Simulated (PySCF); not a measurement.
# Timings for C4H5NOSe: CAM-B3LYP and PBE0

C4H5NOSe (SMILES COc1ccn[se]1) has 12 atoms, and is taken here as neutral and with spin multiplicity 1. An NMR calculation at the PBE0/pcSseg-1 level (168 basis functions) finished in 36 s in PySCF, on 1 thread of an Arm Neoverse N1.

Neighbour distances include: N–Se 1.76 Å, C–Se 1.94 Å, C–O 1.35 Å, C–N 1.31 Å. TDDFT calculation with polarisability, run with PySCF 2.14.0 (with in-house routines). Settings: def2-SVPD (204 functions); density fitting. CAM-B3LYP (5 singlets and 2 triplets) took 64 s on 1 thread of an Arm Neoverse N1. Result: lowest singlet excitation 5.17 eV, HOMO–LUMO gap 8.41 eV.

The geometry is the same as above. NMR calculation with field gradients, run with PySCF 2.14.0 (with in-house routines). Settings: pcSseg-1 (168 functions); density fitting. PBE0 took 36 s on 1 thread of an Arm Neoverse N1. Result: mean C shielding 50.3 ppm, mean H shielding 24.93 ppm, HOMO–LUMO gap 6.21 eV.

Each time is the wall time of a single run on a host shared with other jobs, which makes it rough. The results hold for the settings shown, and need not be converged.
